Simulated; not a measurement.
# B2N2H8: results and run times by method

B2N2H8 (SMILES BNB.N) has 12 atoms, and is taken here as neutral and with spin multiplicity 1. A run at the r²SCAN-D4/def2-SVP level (96 basis functions) needed 1.2 s, on 2 threads of an Arm Neoverse V2.

Neighbour distances: B–N 1.41 Å, N–H 1.01 to 1.02 Å, B–H 1.17 Å. No bond of normal length joins B2NH5 and NH3, which come within 1.99 Å. Single points, computed with an electronic-structure code. Hardware for each run: 2 threads of an Arm Neoverse V2.
- r²SCAN-D4 (def2-SVP, 96 functions; no search from other starts): 1.2 s; energy −163.82874 hartree, HOMO–LUMO gap 5.35 eV
- HF (STO-3G, 28 functions): 0.10 s; energy −160.92437 hartree

No cost ratio is given, since the runs differ in settings.

The r²SCAN-D4/def2-SVP run was launched with `dft run input.yaml --threads 2 --pin off --max-ram 5220MiB --events-out events.jsonl --progress --plain --runs-dir runs`.

Each time is the wall time of a single run on a shared host, where other jobs can slow it. The times of the program are those of a development build of December 2026. Unless noted, its times include a search for a lower state from other starts. Results belong to these settings; their convergence is not shown here.
